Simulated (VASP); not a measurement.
# C (Fd-3m) in VASP: further runs

Aim: see how the results for C move with the level of theory and the settings. Levels: PBE, PBEsol, RPBE. Tasks: md restart, elastic constants, surface energy.

All numbers are computed with VASP 6.6.1; they aren't measurements. Logs are shortened: lines on timing, memory, paths and dates and some standing lists are left out, and cuts for length are marked.

## (1) The structure

It takes space group Fd-3m (No. 227, cubic). Conventional cell: a = 3.567 Å, b = 3.567 Å, c = 3.567 Å, α = 90.00°, β = 90.00°, γ = 90.00°. C (site symmetry -43m) is surrounded by 4 C at 1.54 Å.

This isn't the form of C at room conditions, which is graphite.

## (2) Md restart, PBE (cell of 8 atoms)

INCAR

```
SYSTEM = C
  ALGO = Normal
  EDIFF = 1E-6
  ENCUT = 400
  GGA = PE
  IBRION = 0
  ISIF = 2
  ISMEAR = 0
  ISYM = 0
  KPAR = 2
  LASPH = .True.
  LCHARG = .False.
  LREAL = Auto
  LWAVE = .False.
  MDALGO = 2
  NELM = 60
  NELMIN = 4
  NSW = 30
  POTIM = 1.0
  PREC = Normal
  RANDOM_SEED = 77787 0 0
  SIGMA = 0.05
  SMASS = -3
  TEBEG = 1000
```

KPOINTS

```
k-points
0
Gamma
  3 3 3
```

POSCAR

```
C
1.0
    3.5667400000      0.0000000000      0.0000000000
    0.0000000000      3.5667400000      0.0000000000
    0.0000000000      0.0000000000      3.5667400000
C
8
Direct
    0.2500000000      0.2500000000      0.2500000000
    0.5000000000      0.0000000000      0.5000000000
    0.2500000000      0.7500000000      0.7500000000
    0.5000000000      0.5000000000      0.0000000000
    0.7500000000      0.2500000000      0.7500000000
    0.0000000000      0.0000000000      0.0000000000
    0.7500000000      0.7500000000      0.2500000000
    0.0000000000      0.5000000000      0.5000000000
```

Potentials or basis: VASP PAW PBE potentials, release 64 (C).

Command:

```
> cat potpaw_PBE.64/C/POTCAR > POTCAR
> cp POSCAR.step1 POSCAR
> mpirun -np 2 vasp_std > vasp.out
> cp CONTCAR POSCAR
> mpirun -np 2 vasp_std > vasp.out
```

OUTCAR:

```text
SYSTEM = C
   EDIFF = 1E-6
   ENCUT = 400
   GGA = PE
   IBRION = 0
   ISIF = 2
   ISMEAR = 0
   ISYM = 0
   LASPH = .True.
   LREAL = Auto
   NELM = 60
   NELMIN = 4
   NSW = 30
   POTIM = 1.0
   PREC = Normal
   TEBEG = 1000

 Found     14 irreducible k-points:

 Following reciprocal coordinates:
            Coordinates               Weight
  0.000000  0.000000  0.000000      1.000000
  0.333333  0.000000  0.000000      2.000000
  0.000000  0.333333  0.000000      2.000000
  0.000000  0.000000  0.333333      2.000000
  0.333333  0.333333  0.000000      2.000000
  0.000000  0.333333  0.333333      2.000000
   k-points           NKPTS =     14   k-points in BZ     NKDIM =     14   number of bands    NBANDS=     21
   number of dos      NEDOS =    301   number of ions     NIONS =      8
   total plane-waves  NPLWV =   5832
   dimension x,y,z NGX =    18 NGY =   18 NGZ =   18
   dimension x,y,z NGXF=    36 NGYF=   36 NGZF=   36
   ions per type =               8
   NGX,Y,Z   is equivalent  to a cutoff of   8.39,  8.39,  8.39 a.u.
   NGXF,Y,Z  is equivalent  to a cutoff of  16.78, 16.78, 16.78 a.u.
 SYSTEM =  C
   PREC   = normal    normal or accurate (medium, high low for compatibility)
   ISTART =      0    job   : 0-new  1-cont  2-samecut
   ICHARG =      2    charge: 1-file 2-atom 10-const
   ISPIN  =      1    spin polarized calculation?
   LNONCOLLINEAR =      F non collinear calculations
   LSORBIT =      F    spin-orbit coupling
   LASPH  =      T    aspherical Exc in radial PAW
   ENCUT  =  400.0 eV  29.40 Ry    5.42 a.u.   5.82  5.82  5.82*2*pi/ulx,y,z
   NELM   =     60;   NELMIN=  4; NELMDL=  0     # of ELM steps
   EDIFF  = 0.1E-05   stopping-criterion for ELM
   LREAL  =      T    real-space projection
   EDIFFG = 0.1E-04   stopping-criterion for IOM
   NSW    =     30    number of steps for IOM
   IBRION =      0    ionic relax: 0-MD 1-quasi-New 2-CG
   NFREE  =      0    steps in history (QN), initial steepest desc. (CG)
   ISIF   =      2    stress and relaxation
   ISYM   =      0    0-nonsym 1-usesym 2-fastsym
   POTIM  = 1.0000    time-step for ionic-motion
   TEBEG  = 1000.0;   TEEND  =1000.0 temperature during run

   SCALEE = 1.0000    scale energy and forces
   PSTRESS=    0.0 pullay stress
   NELECT =      32.0000    total number of electrons
   NUPDOWN=      -1.0000    fix difference up-down
   EMIN   =  10.00;   EMAX   =-10.00  energy-range for DOS
   EFERMI =   0.00;   METHOD = LEGACY
   ISMEAR =     0;   SIGMA  =   0.05  broadening in eV -4-tet -1-fermi 0-gaus
   EFERMI_NEDOS =   21; number of points for ismear=-14 and -15
   IALGO  =     38    algorithm
   IMIX   =      4    mixing-type and parameters
     AMIX     =   0.40;   BMIX     =  1.00
     AMIX_MAG =   1.60;   BMIX_MAG =  1.00
  volume/ion in A,a.u.               =       5.67        38.28
  Fermi-wavevector in a.u.,A,eV,Ry     =   1.457203  2.753714 28.891161  2.123440
  Thomas-Fermi vector in A             =   2.574032
   LORBIT       =      0    0 simple, 1 ext, 2 COOP (PROOUT), +10 PAW based schemes
   GGA     = PE    functional components
   LHFCALC =     F    Hartree Fock is set to
   AEXX    =    0.0000 exact exchange contribution
   IVDW    =     0    specifies the selected vdW correction
   LEPSILON=     F    determine dielectric tensor
   LRPA    =     F    only Hartree local field effects (RPA)

   CSHIFT  =0.1000    complex shift for real part using Kramers Kronig

   OMEGAMAX=  -1.0    maximum frequency
 molecular dynamics for ions
 non-spin polarized calculation
 Gauss-broadening in eV      SIGMA  =   0.05
  energy-cutoff  :      400.00
  volume of cell :       45.37
 maximum number of plane-waves:       824
   NGX = 11   NGY = 11   NGZ = 11

--------------------------------------- Ionic step        1  -------------------------------------------

 number of electron      32.0000002 magnetization

 Free energy of the ion-electron system (eV)
  ---------------------------------------------------
  ext. energy  EPLUGINS =         0.00000000
  ---------------------------------------------------
  free energy    TOTEN  =       -72.37051896 eV

  energy without entropy =      -72.37051896  energy(sigma->0) =      -72.37051896

------------------------ aborting loop because EDIFF is reached ----------------------------------------

  FORCE on cell =-STRESS in cart. coord.  units (eV):
  Direction    XX          YY          ZZ          XY          YZ          ZX
  --------------------------------------------------------------------------------------
  -------------------------------------------------------------------------------------
  Total       -0.2682789     -0.3787005     -0.2996337      0.3215633      0.0374940      0.0218319
  in kB       -9.4728946    -13.3718680    -10.5800313     11.3543607      1.3239079      0.7708835
  external PRESSURE =     -11.1415980 kB  Pullay stress =       0.0000000 kB

 VOLUME and BASIS-vectors are now :
 -----------------------------------------------------------------------------
  energy-cutoff  :      400.00
  volume of cell :       45.37
      direct lattice vectors                 reciprocal lattice vectors
     3.566740000  0.000000000  0.000000000     0.280368067  0.000000000  0.000000000
     0.000000000  3.566740000  0.000000000     0.000000000  0.280368067  0.000000000
     0.000000000  0.000000000  3.566740000     0.000000000  0.000000000  0.280368067
[... 122 lines left out ...]
  energy  without entropy=      -72.4547094055  energy(sigma->0) =      -72.45470941

  ENERGY OF THE ELECTRON-ION-THERMOSTAT SYSTEM (eV)
  ---------------------------------------------------
% ion-electron   TOTEN  =       -72.454709  see above
  kinetic energy EKIN   =         1.036282
  kin. lattice  EKIN_LAT=         0.000000  (temperature 1145.28 K)
  nose potential ES     =         0.000000
  nose kinetic   EPS    =         0.000000
  ---------------------------------------------------
  total energy   ETOTAL =       -71.418427 eV

[... ionic steps 4 to 27 ...]

--------------------------------------- Ionic step       28  -------------------------------------------

 number of electron      32.0000009 magnetization

------------------------ aborting loop because EDIFF is reached ----------------------------------------

  FORCE on cell =-STRESS in cart. coord.  units (eV):
  Direction    XX          YY          ZZ          XY          YZ          ZX
  --------------------------------------------------------------------------------------
  -------------------------------------------------------------------------------------
  Total        0.5450565      0.3633894      0.4820969      0.5817285      0.2703037      0.3017070
  in kB       19.2458798     12.8312359     17.0227836     20.5407644      9.5443895     10.6532365
  external PRESSURE =      16.3666331 kB  Pullay stress =       0.0000000 kB

 VOLUME and BASIS-vectors are now :
 -----------------------------------------------------------------------------
  energy-cutoff  :      400.00
  volume of cell :       45.37
      direct lattice vectors                 reciprocal lattice vectors
     3.566740000  0.000000000  0.000000000     0.280368067  0.000000000  0.000000000
     0.000000000  3.566740000  0.000000000     0.000000000  0.280368067  0.000000000
     0.000000000  0.000000000  3.566740000     0.000000000  0.000000000  0.280368067
[... 72 lines left out ...]
  ENERGY OF THE ELECTRON-ION-THERMOSTAT SYSTEM (eV)
  ---------------------------------------------------
% ion-electron   TOTEN  =       -72.284265  see above
  kinetic energy EKIN   =         0.868034
  kin. lattice  EKIN_LAT=         0.000000  (temperature  959.34 K)
  nose potential ES     =         0.000000
  nose kinetic   EPS    =         0.000000
  ---------------------------------------------------
  total energy   ETOTAL =       -71.416231 eV

--------------------------------------- Ionic step       30  -------------------------------------------

 number of electron      32.0000009 magnetization

 Free energy of the ion-electron system (eV)
  ---------------------------------------------------
  ext. energy  EPLUGINS =         0.00000000
  ---------------------------------------------------
  free energy    TOTEN  =       -72.27398057 eV

  energy without entropy =      -72.27398057  energy(sigma->0) =      -72.27398057

 E-fermi :  10.6135     XC(G=0): -13.2486

 val. band max:       10.3155915002   @ k =   0.0000   0.0000   0.0000
 cond. band min:      13.7559204511   @ k =   0.3333   0.0000   0.0000
 fundamental gap:      3.4403289509
 Fermi energy:        10.6134580266

 k-point     1 :       0.0000    0.0000    0.0000
  band No.  band energies     occupation
      1     -11.7735      2.00000
      2      -3.6156      2.00000
      3      -3.3409      2.00000
      4      -3.1723      2.00000
      5      -2.9044      2.00000
      6      -2.8747      2.00000
[... 13 lines left out ...]
     20      14.3674      0.00000
     21      14.6149      0.00000

 k-point     2 :       0.3333    0.0000    0.0000
  band No.  band energies     occupation
      1     -10.7550      2.00000
      2      -7.7671      2.00000
      3      -2.8560      2.00000
      4      -2.6664      2.00000
      5      -2.4107      2.00000
      6      -2.1409      2.00000
[... 13 lines left out ...]
     20      17.4832      0.00000
     21      17.6805      0.00000

 k-point     3 :       0.0000    0.3333    0.0000
  band No.  band energies     occupation
      1     -10.7579      2.00000
      2      -7.7581      2.00000
      3      -2.8476      2.00000
      4      -2.6258      2.00000
      5      -2.3948      2.00000
      6      -2.2392      2.00000
[... 13 lines left out ...]
     20      17.4800      0.00000
     21      17.8418      0.00000

 [... further k-points ...]
[... 5 lines left out ...]
  --------------------------------------------------------------------------------------
  -------------------------------------------------------------------------------------
  Total        0.3682874      0.0404956      0.2054949      0.5135675      0.2474838      0.1325506
  in kB       13.0041825      1.4298937      7.2560002     18.1340078      8.7386229      4.6803451
  external PRESSURE =       7.2300255 kB  Pullay stress =       0.0000000 kB

 VOLUME and BASIS-vectors are now :
 -----------------------------------------------------------------------------
  energy-cutoff  :      400.00
  volume of cell :       45.37
      direct lattice vectors                 reciprocal lattice vectors
     3.566740000  0.000000000  0.000000000     0.280368067  0.000000000  0.000000000
     0.000000000  3.566740000  0.000000000     0.000000000  0.280368067  0.000000000
     0.000000000  0.000000000  3.566740000     0.000000000  0.000000000  0.280368067
[... 14 lines left out ...]
  FREE ENERGIE OF THE ION-ELECTRON SYSTEM (eV)
  ---------------------------------------------------
  free  energy   TOTEN  =       -72.2739805676 eV

  energy  without entropy=      -72.2739805676  energy(sigma->0) =      -72.27398057

  ENERGY OF THE ELECTRON-ION-THERMOSTAT SYSTEM (eV)
  ---------------------------------------------------
% ion-electron   TOTEN  =       -72.273981  see above
  kinetic energy EKIN   =         0.857377
  kin. lattice  EKIN_LAT=         0.000000  (temperature  947.56 K)
  nose potential ES     =         0.000000
  nose kinetic   EPS    =         0.000000
  ---------------------------------------------------
  total energy   ETOTAL =       -71.416603 eV
```

Run time: 1.7 min. Hardware: 2 MPI ranks of AMD EPYC 7R43 (Zen 3), shared host; peak memory 0.1 GiB.

These settings aren't checked as converged: the numbers below hold their error.

Caveat: the k mesh is coarse (spacing up to 0.59 Å⁻¹), so the values aren't converged; the cutoff is under 1.25 times the usual one of these potentials, so pressure, stress and relaxed cells hold a basis-set (Pulay) error.

## (3) Elastic constants, PBEsol

INCAR

```
SYSTEM = C
PREC = Accurate
ENCUT = 600
EDIFF = 1E-8
ISMEAR = -1
SIGMA = 0.05
LREAL = .FALSE.
LASPH = .TRUE.
NELM = 80
ALGO = Normal
ISIF = 3
LWAVE = .FALSE.
LCHARG = .FALSE.
GGA = PS
NBANDS = 11
IBRION = 6
NFREE = 2
POTIM = 0.015
NSW = 1
```

KPOINTS

```
Automatic mesh
0
G
  10 10 10
  0 0 0
```

POSCAR

```
C
1.0
    0.0000000000      1.7833700000      1.7833700000
    1.7833700000      0.0000000000      1.7833700000
    1.7833700000      1.7833700000      0.0000000000
C
2
Direct
    0.7500000000      0.7500000000      0.7500000000
    0.5000000000      0.5000000000      0.5000000000
```

Potentials or basis: VASP PAW PBE potentials, release 64 (C).

Command:

```
> cat potpaw_PBE.64/C/POTCAR > POTCAR
> mpirun -np 1 vasp_std > vasp.out
```

OUTCAR:

```text
SYSTEM = C
   PREC = Accurate
   ENCUT = 600
   EDIFF = 1E-8
   ISMEAR = -1
   LREAL = .FALSE.
   LASPH = .TRUE.
   NELM = 80
   ISIF = 3
   GGA = PS
   IBRION = 6
   NFREE = 2
   POTIM = 0.015
   NSW = 1

 ion  position               nearest neighbor table
   1  0.750  0.750  0.750-   2 1.54   2 1.54   2 1.54   2 1.54
   2  0.500  0.500  0.500-   1 1.54   1 1.54   1 1.54   1 1.54

  LATTYP: Found a face centered cubic cell.
 ALAT       =     3.5667400000

  Lattice vectors:

 A1 = (   0.0000000000,   1.7833700000,   1.7833700000)
 A2 = (   1.7833700000,   0.0000000000,   1.7833700000)
 A3 = (   1.7833700000,   1.7833700000,   0.0000000000)

Analysis of symmetry for initial positions (statically):
=====================================================================
 Subroutine PRICEL returns:
 Original cell was already a primitive cell.

 Routine SETGRP: Setting up the symmetry group for a
 face centered cubic supercell.

 Subroutine GETGRP returns: Found 48 space group operations
 (whereof 24 operations were pure point group operations)
 out of a pool of 48 trial point group operations.

The static configuration has the point symmetry T_d .
 The point group associated with its full space group is O_h .

Analysis of symmetry for dynamics (positions and initial velocities):
=====================================================================
 Subroutine PRICEL returns:
 Original cell was already a primitive cell.
[... 730 lines left out ...]

 INTERNAL STRAIN TENSOR FOR ION    1 for displacements in x,y,z  (eV/Angst):
          X           Y           Z          XY          YZ          ZX
  --------------------------------------------------------------------------------
  x     0.00000     0.00000     0.00000     0.00000    -3.45410    -0.00000
  y    -0.00000    -0.00000     0.00000     0.00000     0.00000    -3.45394
  z    -0.00000     0.00000    -0.00000    -3.45523     0.00000     0.00000

 INTERNAL STRAIN TENSORS FROM DISPLACED ATOMS
 ============================================

 INTERNAL STRAIN TENSOR FOR ION    1 for displacements in x,y,z  (eV/Angst):
          X           Y           Z          XY          YZ          ZX
  --------------------------------------------------------------------------------
  x     0.00000    -0.00000    -0.00000     0.00000    -3.45360     0.00000
  y     0.00000     0.00000     0.00000     0.00000     0.00000    -3.45360
  z    -0.00000    -0.00000     0.00000    -3.45360     0.00000     0.00000

 INTERNAL STRAIN TENSOR FOR ION    2 for displacements in x,y,z  (eV/Angst):
          X           Y           Z          XY          YZ          ZX
  --------------------------------------------------------------------------------
  x    -0.00000     0.00000     0.00000     0.00000     3.45360     0.00000
  y    -0.00000    -0.00000    -0.00000     0.00000     0.00000     3.45360
  z     0.00000     0.00000    -0.00000     3.45360     0.00000     0.00000

 Eigenvectors and eigenvalues of the dynamical matrix
 ----------------------------------------------------

   1 f  =   38.845284 THz   244.072118 2PiTHz 1295.739203 cm-1   160.651114 meV
             X         Y         Z           dx          dy          dz
      2.675055  2.675055  2.675055    -0.376939    0.037402    0.597091
      1.783370  1.783370  1.783370     0.376939   -0.037402   -0.597091
[... 11 lines left out ...]
   4 f  =    0.000000 THz     0.000002 2PiTHz    0.000011 cm-1     0.000001 meV
             X         Y         Z           dx          dy          dz
      2.675055  2.675055  2.675055    -0.465283   -0.519798    0.115418
      1.783370  1.783370  1.783370    -0.465283   -0.519798    0.115418

   5 f/i=    0.000000 THz     0.000002 2PiTHz    0.000009 cm-1     0.000001 meV
             X         Y         Z           dx          dy          dz
      2.675055  2.675055  2.675055    -0.529719    0.436355   -0.170271
      1.783370  1.783370  1.783370    -0.529719    0.436355   -0.170271

   6 f/i=    0.000001 THz     0.000004 2PiTHz    0.000020 cm-1     0.000002 meV
             X         Y         Z           dx          dy          dz
      2.675055  2.675055  2.675055    -0.053943    0.198504    0.676525
      1.783370  1.783370  1.783370    -0.053943    0.198504    0.676525

--------------------------------------------------------------------------------------------------------

 ELASTIC MODULI CONTR FROM IONIC RELAXATION (kBar)
 Direction    XX          YY          ZZ          XY          YZ          ZX
 --------------------------------------------------------------------------------
 XX          -0.0000      0.0000      0.0000     -0.0000      0.0000      0.0000
 YY           0.0000     -0.0000     -0.0000     -0.0000     -0.0000      0.0000
 ZZ           0.0000     -0.0000     -0.0000      0.0000     -0.0000      0.0000
 XY          -0.0000     -0.0000      0.0000    -45.4335      0.0000      0.0000
 YZ           0.0000     -0.0000     -0.0000      0.0000    -45.4335      0.0000
 ZX           0.0000      0.0000      0.0000      0.0000      0.0000    -45.4335
 --------------------------------------------------------------------------------

 TOTAL ELASTIC MODULI (kBar)
 Direction    XX          YY          ZZ          XY          YZ          ZX
 --------------------------------------------------------------------------------
 XX       10495.2478   1312.4625   1312.4625      0.0000      0.0000     -0.0000
 YY        1312.4625  10495.2478   1312.4625     -0.0000     -0.0000      0.0000
 ZZ        1312.4625   1312.4625  10495.2478     -0.0000      0.0000      0.0000
 XY           0.0000     -0.0000     -0.0000   5615.6867      0.0000      0.0000
 YZ           0.0000     -0.0000      0.0000      0.0000   5615.6867      0.0000
 ZX          -0.0000      0.0000      0.0000      0.0000      0.0000   5615.6867
 --------------------------------------------------------------------------------
```

Wall time 2.3 min (1 thread of Intel Xeon 6975P-C, shared host); peak memory 0.18 GiB.

What came out:

```yaml
Elastic_constants_C11_C12_C44: 1045, 127, 562 GPa
Voigt_bulk_modulus: 433 GPa
Highest_phonon_frequency_at_Γ: 1296 cm⁻¹
```

Phonon frequencies in cm⁻¹ (negative: imaginary):
| q point | frequencies |
| --- | --- |
| (0.000, 0.000, 0.000) | 0 0 0 1296 1296 1296 |

Elastic tensor in Voigt notation (GPa, in the Cartesian axes of the cell as first typed):
```
1045  127  127    0    0    0
 127 1045  127    0    0    0
 127  127 1045    0    0    0
   0    0    0  562    0    0
   0    0    0    0  562    0
   0    0    0    0    0  562
```

Clamped-ion elastic tensor (GPa):
```
1045  127  127    0    0    0
 127 1045  127    0    0    0
 127  127 1045    0    0    0
   0    0    0  566    0    0
   0    0    0    0  566    0
   0    0    0    0    0  566
```

On the elastic constants: the cell is under a tension of 4.4 GPa (a pressure of −4.4 GPa), the mean of the first three numbers on OUTCAR's first "in kB" line. That line isn't among those quoted here. With IBRION = 6, VASP's tables follow a convention in which the nine constants of the upper-left block (C11, C12, …, C33) lack the cell's pressure, while stability, moduli and sound speeds follow from the slopes of stress against strain, which include it. So 4.4 GPa was taken from those nine, and the others, such as C44, are unchanged. That makes C11 1045 GPa in place of 1050, and the Voigt bulk modulus 433 GPa in place of 437. The table in the OUTCAR excerpt is as VASP printed it.

Caveat: the cell is under stress, which shifts elastic constants; the PAW data sets were made with another functional, which shifts forces and pressure a little.

(Part 1 of 2 ends here.)
